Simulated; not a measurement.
# C2H6ClF at 11 levels of theory: results, times and hardware

C2H6ClF (SMILES CCl.CF) has 10 atoms, and is taken here as neutral and with spin multiplicity 1. A run at the CCSD(T)/def2-TZVPPD level (267 basis functions) needed 94 s, on 4 threads of an AMD EPYC 9B14. Every run below took under five minutes.

Neighbour distances: C–Cl 1.78 Å, C–F 1.38 Å, C–H 1.09 Å. No bond of normal length joins CH3F and CH3Cl, which come within 2.38 Å. Single points, run with an electronic-structure code. Each run used 4 threads of an AMD EPYC 9B14.

| Method | Basis | Energy (hartree) | Correlation energy (hartree) | HOMO–LUMO gap (eV) | Wall time | Notes |
| --- | --- | --- | --- | --- | --- | --- |
| PBE-D4 | def2-TZVPPD (267 functions) | −639.54888 | – | – | 1.4 s |  |
| revPBE-D4 | def2-TZVPPD (267 functions) | −639.81841 | – | – | 1.4 s |  |
| B97M-V | def2-TZVPPD (267 functions) | −639.78726 | – | – | 4.8 s |  |
| r²SCAN-D4 | def2-TZVPPD (267 functions) | −639.81865 | – | – | 2.3 s |  |
| HF | STO-3G (30 functions) | −630.89275 | – | – | 0.10 s |  |
| B3LYP-D4 | def2-TZVPPD (267 functions) | −639.97840 | – | – | 1.9 s |  |
| PBE0-D4 | def2-TZVPPD (267 functions) | −639.59985 | – | 8.63 | 1.7 s |  |
| ωB97M-V | def2-TZVPPD (267 functions) | −639.84042 | – | – | 4.5 s |  |
| B2PLYP | def2-TZVPPD (267 functions) | −639.68481 | – | – | 3.5 s | 8 frozen orbitals |
| MP2 | def2-QZVPPD (469 functions) | −639.14273 | −0.87647 | – | 13 s | 8 frozen orbitals |
| CCSD(T) | def2-TZVPPD (267 functions) | −639.13627 | −0.89010 | – | 94 s | 8 frozen orbitals |

With matching settings and hardware, ωB97M-V/def2-TZVPPD took about 3.2 times as long as PBE-D4/def2-TZVPPD, B2PLYP/def2-TZVPPD about 2.5 times and CCSD(T)/def2-TZVPPD about 67 times. No ratio to PBE-D4/def2-TZVPPD is drawn for MP2/def2-QZVPPD, since the runs differ in settings.

The CCSD(T)/def2-TZVPPD run was launched with `dft run in.yaml --threads 4 --pin off --events-out ev --progress --plain --max-ram 9574MiB`.

Each time is the wall time of a single run on a host shared with other jobs, which makes it rough. The times of the program are those of a development build of December 2026. Unless noted, its times include a search for a lower state from other starts. The results hold for the settings shown, and need not be converged.
